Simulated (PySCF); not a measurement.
How long does PBE0 take for C4H10F2SSi?

C4H10F2SSi (SMILES CC(C)([SiH3])SC(F)F) has 18 atoms, and is taken here as neutral and with spin multiplicity 1. An NMR calculation at the PBE0/pcSseg-1 level (200 basis functions) needed 40 s in PySCF, on 1 thread of an Arm Neoverse V1. Every run below took under five minutes.

Neighbour distances include: C–S 1.82 to 1.85 Å, Si–C 1.93 Å, C–F 1.35 Å, C–C 1.52 Å. NMR calculation, computed with PySCF 2.14.0 (with in-house routines). Settings: pcSseg-1 (200 functions); density fitting; continuum solvent, cyclohexane. CAM-B3LYP took 74 s on 1 thread of an Arm Neoverse N1. Result: mean C shielding 125.7 ppm, mean H shielding 28.79 ppm, HOMO–LUMO gap 9.93 eV.

Neighbour distances include: C–S 1.82 to 1.85 Å, Si–C 1.93 Å, C–F 1.35 Å, C–C 1.52 Å. NMR calculation with field gradients, computed with PySCF 2.14.0 (with in-house routines). Settings: pcSseg-1 (200 functions); density fitting. PBE0 took 40 s on 1 thread of an Arm Neoverse V1. Result: mean C shielding 127.7 ppm, mean H shielding 28.69 ppm, HOMO–LUMO gap 7.42 eV.

Each time is the wall time of a single run on a host shared with other jobs, which makes it rough. Results belong to these settings; their convergence is not shown here.
